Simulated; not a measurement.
# The cost of calculations on CoH2S2

CoH2S2 has 5 atoms, and is taken here with a charge of +1 and with spin multiplicity 3, which need not be its ground state. A run at the PBE0-D4/def2-TZVP level (131 basis functions) finished in 14 s, on 4 threads of an Arm Neoverse V2.

Neighbour distances: Co–S 2.16 Å, S–H 1.35 Å. Single points, run with an electronic-structure code. Settings: def2-TZVP (131 functions); unrestricted; no search from other starts. Each run used 4 threads of an Arm Neoverse V2.
- PBE-D4 (started from an earlier run): 7.0 s; energy −2179.55713 hartree
- r²SCAN-D4 (started from an earlier run): 12 s; energy −2180.01935 hartree
- PBE0-D4: 14 s; energy −2179.56943 hartree

No ratio to PBE-D4 is drawn for r²SCAN-D4 or PBE0-D4, because of different settings or a start from an earlier run. ⟨S²⟩ of the unrestricted determinant reaches 3.00, against 2.00 for a pure spin state.

The PBE0-D4 run was launched with `dft run in.yaml --threads 4 --pin off --events-out ev --progress --plain --max-ram 3916MiB`.

Each time is the wall time of a single run on a shared host, where other jobs can slow it. The times of the program are those of a development build of December 2026. The results hold for the settings shown, and need not be converged.
